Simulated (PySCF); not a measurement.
# CH6Cl2GeO2Si2: results and run times by method

CH6Cl2GeO2Si2 (SMILES [Cl][Ge]1([Cl])[O][SiH2]C[SiH2][O]1) has 14 atoms, and is taken here as neutral and with spin multiplicity 1. An NMR calculation at the PBE0/pcSseg-1 level (218 basis functions) finished in 42 s in PySCF, on 1 thread of an Arm Neoverse V2. Every run below took under a minute.

Neighbour distances include: Ge–Cl 2.09 Å, Ge–O 1.77 Å, Si–O 1.63 Å, Si–C 1.92 Å. NMR calculations, run with PySCF 2.14.0 (with in-house routines). Settings: density fitting. Each one ran with 1 thread of an Arm Neoverse V2.
- CAM-B3LYP (pcSseg-0, 116 functions): 22 s; mean C shielding 195.4 ppm, mean H shielding 29.27 ppm, HOMO–LUMO gap 9.46 eV
- PBE0 (pcSseg-1, 218 functions; also field gradients): 42 s; mean C shielding 183.8 ppm, mean H shielding 27.90 ppm, HOMO–LUMO gap 7.12 eV

No cost ratio is given, since the runs differ in settings.

Each time is the wall time of a single run on a shared host, where other jobs can slow it. Results belong to these settings; their convergence is not shown here.
